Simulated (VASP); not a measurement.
# W5C at 2 levels of theory: results, times and hardware

The system is a crystal of composition W5C. A run at the r²SCAN level (6 atoms, 12×12×4 k mesh) needed 21 min in VASP, with 1 MPI rank on an AMD EPYC (Zen 5).

Cell: 6 atoms, space group P-3m1, edges of 3.013, 3.013 and 11.165 Å, angles of 90°, 90° and 120°, 14.63 Å³ per atom. Single points with forces and stress, computed with VASP 6.6.1. Settings: a 12×12×4 k mesh; no spin polarisation.
- PBE (plane waves to 520 eV with PAW (C, W_sv)): 4.0 min with 1 MPI rank on an Intel Xeon Platinum 8259CL (Cascade Lake); no gap, pressure 0.6 GPa, largest force 0.051 eV/Å
- r²SCAN (plane waves to 660 eV with PAW (C, W_sv); also fields on a grid): 21 min with 1 MPI rank on an AMD EPYC (Zen 5); no gap, pressure −3.1 GPa, largest force 0.079 eV/Å

No ratio is drawn from the two times, since the runs differ in hardware and settings. The time of r²SCAN includes a first step with PBE, which took 5.2 min.

Each step of the r²SCAN run was launched with `mpirun -np 1 vasp_std > vasp.out`.

Each time is the wall time of a single run on a host shared with other jobs, which makes it rough. The results hold for the settings shown, and need not be converged.
